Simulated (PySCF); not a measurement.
# The cost of calculations on C10H10O2

C10H10O2 (SMILES Cc1coc(-c2cc(C)co2)c1) has 22 atoms, and is taken here as neutral and with spin multiplicity 1. An NMR calculation at the PBE0/pcSseg-1 level (254 basis functions) took 68 s in PySCF, on 1 thread of an Intel Xeon Platinum 8488C (Sapphire Rapids). Every run below took under five minutes.

Neighbour distances: C–O 1.34 to 1.35 Å, C–C 1.36 to 1.49 Å, C–H 1.07 to 1.09 Å. NMR calculations, run with PySCF 2.14.0 (with in-house routines). Settings: density fitting. Each one ran with 1 thread of an Intel Xeon Platinum 8488C (Sapphire Rapids).
- PBE0 (pcSseg-1, 254 functions): 68 s; mean C shielding 76.7 ppm, mean H shielding 27.57 ppm, HOMO–LUMO gap 4.89 eV
- ωB97X-D (6-31G*, 188 functions): 51 s; mean C shielding 94.9 ppm, mean H shielding 28.58 ppm, HOMO–LUMO gap 8.34 eV

No cost ratio is given, since the runs differ in settings.

Times are wall-clock times, each measured once on a host shared with other jobs, which makes it rough. The results hold for the settings shown, and need not be converged.
